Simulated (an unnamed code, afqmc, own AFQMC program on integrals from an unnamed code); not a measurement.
# What PBE and CCSD(T) cost for CAl

CAl has 2 atoms, and is taken here with a charge of +1 and with spin multiplicity 3, which need not be its ground state. A run at the CCSD(T)/def2-QZVPP level (127 basis functions) took 15 s in the unnamed code, on one NVIDIA H100 GPU and 2 threads of an AMD EPYC 7R13 (Zen 3).

Neighbour distances: Al–C 1.97 Å. Single points, run with the unnamed code.

| Method | Basis | Energy (hartree) | Correlation energy (hartree) | Wall time | Hardware | Notes |
| --- | --- | --- | --- | --- | --- | --- |
| BLYP | def2-QZVPP (127 functions) | −280.04787 | – | 4.6 s | 1 × NVIDIA H100 + 2 threads, AMD EPYC 7R13 (Zen 3) | unrestricted |
| PBE | def2-QZVPP (127 functions) | −279.85480 | – | 4.3 s | 1 × NVIDIA H100 + 2 threads, AMD EPYC 7R13 (Zen 3) | unrestricted |
| B97M-V | def2-QZVPP (127 functions) | −279.98343 | – | 4.6 s | 1 × NVIDIA H100 + 2 threads, AMD EPYC 7R13 (Zen 3) | unrestricted |
| r²SCAN | def2-QZVPP (127 functions) | −279.99184 | – | 6.5 s | 1 × NVIDIA H100 + 2 threads, AMD EPYC 7R13 (Zen 3) | unrestricted |
| HF | def2-QZVPP (127 functions) | −279.38480 | – | 8.5 s | 1 thread, AMD EPYC 7R13 (Zen 3) | unrestricted |
| B3LYP | def2-QZVPP (127 functions) | −280.06057 | – | 4.8 s | 1 × NVIDIA H100 + 2 threads, AMD EPYC 7R13 (Zen 3) | unrestricted |
| PBE0 | def2-QZVPP (127 functions) | −279.87515 | – | 3.4 s | 1 × NVIDIA H100 + 2 threads, AMD EPYC 7R13 (Zen 3) | unrestricted |
| ωB97M-V | def2-QZVPP (127 functions) | −280.01284 | – | 7.0 s | 1 × NVIDIA H100 + 2 threads, AMD EPYC 7R13 (Zen 3) | unrestricted |
| B2PLYP | def2-QZVPP (127 functions) | −279.89021 | – | 6.5 s | 1 × NVIDIA H100 + 2 threads, AMD EPYC 7R13 (Zen 3) | 6 frozen orbitals; unrestricted |
| MP2 | STO-3G (14 functions) | −276.10440 | −0.04336 | 0.18 s | 1 thread, Arm Neoverse V1 | 6 frozen orbitals; restricted open-shell |
| RPA@PBE | cc-pVTZ (64 functions) | −279.61220 | −0.27558 | 4.0 s | 1 thread, Arm Neoverse V1 | 6 frozen orbitals; unrestricted |
| CCSD(T) | def2-QZVPP (127 functions) | −279.52483 | −0.14002 | 15 s | 1 × NVIDIA H100 + 2 threads, AMD EPYC 7R13 (Zen 3) | 6 frozen orbitals; unrestricted |
| CCSDT | cc-pVDZ (32 functions) | −279.48919 | −0.16690 | 18 s | 1 thread, Arm Neoverse V2 | no frozen orbitals; restricted open-shell; no search from other starts |

No ratio to PBE/def2-QZVPP is drawn for the higher levels, because of different hardware or settings or searches for a lower state. ⟨S²⟩ of the unrestricted determinant reaches 2.80, against 2.00 for a pure spin state. The T1 diagnostic reaches 0.077, so coupled cluster is less dependable here than usual.

The geometry is the same as above. Single point, run with afqmc (an in-house AFQMC program). Settings: cc-pVDZ (32 functions); unrestricted; 6 correlated electrons; integrals made beforehand. AFQMC/HF (phaseless, with the HF trial state; statistical error 1.23 millihartree) result: energy −279.48018 hartree.

The CCSD(T)/def2-QZVPP run was launched with `dft run in.yaml --threads 2 --pin off --events-out ev --progress --plain --max-ram 24576MiB --backend cuda --devices 0, --max-vram 18GiB`.

Times are wall-clock times, each measured once on a host shared with other jobs, which makes it rough. Other jobs may have used the GPU too. The times of the unnamed code are those of a development build of December 2026. Unless noted, its times include a search for a lower state from other starts. Results belong to these settings; their convergence is not shown here.
